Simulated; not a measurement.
# Timings for C4H7N3: HF and r²SCAN

C4H7N3 (SMILES NCc1cn[nH]c1) has 14 atoms, and is taken here as neutral and with spin multiplicity 1. A run at the r²SCAN-D4/def2-SVP level (133 basis functions) finished in 2.0 s, on 4 threads of an Arm Neoverse V1.

Neighbour distances include: N–N 1.33 Å, C–N 1.32 to 1.46 Å, C–C 1.38 to 1.49 Å, N–H 1.01 to 1.02 Å. Single points, run with an electronic-structure code. Each one ran with 4 threads of an Arm Neoverse V1.
- r²SCAN-D4 (def2-SVP, 133 functions; no search from other starts): 2.0 s; energy −320.44598 hartree
- HF (STO-3G, 42 functions): 0.16 s; energy −314.86211 hartree

No ratio is drawn from the two times, since the runs differ in settings.

The r²SCAN-D4/def2-SVP run was launched with `dft run input.yaml --threads 4 --pin off --max-ram 7830MiB --events-out events.jsonl --progress --plain --runs-dir runs`.

Times are wall-clock times, each measured once on a shared host, where other jobs can slow it. The program was a development build of December 2026, and later builds may differ in speed. Unless noted, its times include a search for a lower state from other starts. The results hold for the settings shown, and need not be converged.
